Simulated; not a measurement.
# C2H3BLi at 6 levels of theory: results, times and hardware

C2H3BLi has 7 atoms, and is taken here as neutral and with spin multiplicity 2. A run at the CCSD(T)/def2-TZVPP level (154 basis functions) took 51 s, on 2 threads of an Intel Xeon Platinum 8223CL. Every run below took under a minute.

Neighbour distances: B–C 1.37 to 1.46 Å, Li–C 2.09 to 2.39 Å, Li–B 2.05 Å, C–H 1.07 to 1.09 Å. Single points, computed with an electronic-structure code. Settings: def2-TZVPP (154 functions); unrestricted. Hardware for each run: 2 threads of an Intel Xeon Platinum 8223CL.
- PBE-D4: 2.7 s; energy −110.16769 hartree
- r²SCAN-D4: 4.2 s; energy −110.26914 hartree
- B3LYP-D4: 3.7 s; energy −110.35980 hartree
- PBE0-D4: 3.8 s; energy −110.18277 hartree
- ωB97M-V: 10 s; energy −110.27311 hartree
- CCSD(T) (3 frozen orbitals): 51 s; energy −110.06840 hartree, correlation energy −0.50128 hartree

No ratio to PBE-D4 is drawn for the higher levels, because of different settings or searches for a lower state. ⟨S²⟩ of the unrestricted determinant reaches 0.91, against 0.75 for a pure spin state.

The CCSD(T) run was launched with `dft run in.yaml --threads 2 --pin off --events-out ev --progress --plain --max-ram 4352MiB`.

Times are wall-clock times, each measured once on a host shared with other jobs, which makes it rough. The times of the program are those of a development build of December 2026. Unless noted, its times include a search for a lower state from other starts. Results belong to these settings; their convergence is not shown here.
